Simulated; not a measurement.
Timings for GeC5N8: PBE, HSE06 and more

The system is a crystal of composition GeC5N8. A run at the HSE06 level (14 atoms, 4×6×4 k mesh) finished in 74 s, on one NVIDIA H100 GPU and 2 threads of an AMD EPYC 7R13 (Zen 3). Every run below took under five minutes.

Cell: 14 atoms, space group Pm, edges of 6.865, 2.515 and 6.560 Å, angles of 90°, 120.3° and 90°, 6.98 Å³ per atom. Single points with forces, stress and bands on a path, run with an electronic-structure code. Settings: no spin polarisation. Hardware for each run: one NVIDIA H100 GPU and 2 threads of an AMD EPYC 7R13 (Zen 3).

Method  Basis        k mesh  Gap (eV)  Pressure (GPa)  Largest force (eV/Å)  Wall time  Notes
PBE     PAW, 420 eV  4×10×4  2.56      6.2             0.551                 2.6 s
r²SCAN  PAW, 500 eV  4×10×4  2.99      0.0             0.004                 2.9 s      also fields on a grid
HSE06   PAW, 420 eV  4×6×4   3.99      −5.3            0.229                 74 s       also fields on a grid
PBE0    PAW, 420 eV  4×6×4   4.76      −5.4            0.227                 70 s       also fields on a grid

No ratio to PBE is drawn for r²SCAN, HSE06 or PBE0, since the runs differ in settings.

Starting cell: 14 atoms, space group Pm, edges of 6.924, 2.526 and 6.591 Å, angles of 90°, 120.5° and 90°, 7.09 Å³ per atom. Relaxation of cell and atoms, run with an electronic-structure code. Settings: plane waves to 500 eV with PAW; a 4×10×4 k mesh; no spin polarisation. r²SCAN took 11 s on one NVIDIA H100 GPU and 2 threads of an AMD EPYC 7R13 (Zen 3). Result: relaxed volume 6.98 Å³/atom, gap 2.99 eV.

Times are wall-clock times, each measured once on a host shared with other jobs, which makes it rough. Other jobs may have used the GPU too. The program was a development build of December 2026, and later builds may differ in speed. Gaps are read on the k mesh, which can miss the band edges. The results hold for the settings shown, and need not be converged.
